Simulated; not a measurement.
# Timings for RbBr3: PBE and r²SCAN

The system is a crystal of composition RbBr3. A relaxation of cell and atoms at the r²SCAN level (4 atoms, 14×14×14 k mesh) took 2.4 min, on 1 thread of an Intel Xeon 6975P-C (Granite Rapids).

Starting cell: 4 atoms, space group I4/mmm, edges of 7.186 Å, angles of 143.4°, 143.4° and 52.8°, 32.84 Å³ per atom. Relaxations of cell and atoms, run with an electronic-structure code. Settings: a 14×14×14 k mesh; no spin polarisation.
- PBE (plane waves to 420 eV with PAW): 14 min on 1 thread of an Intel Xeon at 2.5 GHz (Skylake/Cascade Lake); relaxed volume 39.78 Å³/atom, no gap
- r²SCAN (plane waves to 500 eV with PAW): 2.4 min on 1 thread of an Intel Xeon 6975P-C (Granite Rapids); relaxed volume 32.93 Å³/atom, no gap

No ratio is drawn from the two times, since the runs differ in hardware and settings.

The r²SCAN run was launched with `dft run input.yaml --threads 1 --pin off --max-ram 2560MiB --backend cpu --events-out ev --progress --plain --runs-dir out`.

Times are wall-clock times, each measured once on a host shared with other jobs, which makes it rough. The times of the program are those of a development build of December 2026. Results belong to these settings; their convergence is not shown here.
